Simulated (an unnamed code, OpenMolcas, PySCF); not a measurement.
# The cost of calculations on C3H3BN2

C3H3BN2 (SMILES CB(C#N)C#N) has 9 atoms, and is taken here as neutral and with spin multiplicity 3, which need not be its ground state. A run at the CCSD(T)/def2-SVP level (99 basis functions) took 2.7 min in the unnamed code, on 1 thread of an AMD EPYC 9R45 (Zen 5).

Neighbour distances: C–N 1.15 Å, B–C 1.53 to 1.54 Å, C–H 1.09 to 1.10 Å. Single points, computed with the unnamed code. Settings: def2-SVP (99 functions); unrestricted. Each run used 1 thread of an AMD EPYC 9R45 (Zen 5).

| Method | Energy (hartree) | Correlation energy (hartree) | Wall time | Notes |
| --- | --- | --- | --- | --- |
| BLYP | −250.04404 | – | 9.0 s |  |
| PBE | −249.80723 | – | 9.0 s |  |
| r²SCAN | −249.96749 | – | 18 s |  |
| HF | −248.59783 | – | 16 s |  |
| B3LYP | −250.11313 | – | 18 s |  |
| PBE0 | −249.80148 | – | 14 s |  |
| ωB97X | −250.01654 | – | 95 s |  |
| B2PLYP | −249.82993 | – | 19 s | 6 frozen orbitals |
| MP2 | −249.29830 | −0.70047 | 19 s | 6 frozen orbitals |
| RPA@PBE | −249.73016 | −1.24607 | 20 s | 6 frozen orbitals |
| CCSD(T) | −249.38160 | −0.78377 | 2.7 min | 6 frozen orbitals |

No ratio to PBE is drawn for the higher levels, because of different settings or searches for a lower state. MP2 gives 89 % of the correlation energy of CCSD(T).

The geometry is the same as above. Single points, computed with OpenMolcas 26.06. Settings: def2-SVP (99 functions); unrestricted. Each one ran with 1 thread of an Intel Xeon Platinum 8259CL (Cascade Lake).

| Method | Energy (hartree) | Dipole (D) |
| --- | --- | --- |
| PBE | −249.80723 | 3.67 |
| r²SCAN | −249.96748 | 3.87 |
| HF | −248.55932 | 7.05 |
| B3LYP | −250.11313 | 3.87 |

⟨S²⟩ of the unrestricted determinant reaches 2.33, against 2.00 for a pure spin state.

The geometry is the same as above. Single points, computed with PySCF 2.14.0. Settings: def2-SVP (99 functions); unrestricted. Each one ran with 1 thread of an Arm Neoverse V1.

| Method | Energy (hartree) | Dipole (D) |
| --- | --- | --- |
| BLYP | −250.04404 | 3.62 |
| TPSS | −250.17222 | 3.72 |
| PBE0 | −249.80148 | 4.01 |

The CCSD(T) run was launched with `dft run job.yaml --threads 1 --pin off --max-ram 3480MiB --events-out events.jsonl --progress --plain --runs-dir runs`.

Times are wall-clock times, each measured once on a shared host, where other jobs can slow it. The unnamed code was a development build of December 2026, and later builds may differ in speed. Unless noted, its times include a search for a lower state from other starts. Results belong to these settings; their convergence is not shown here.
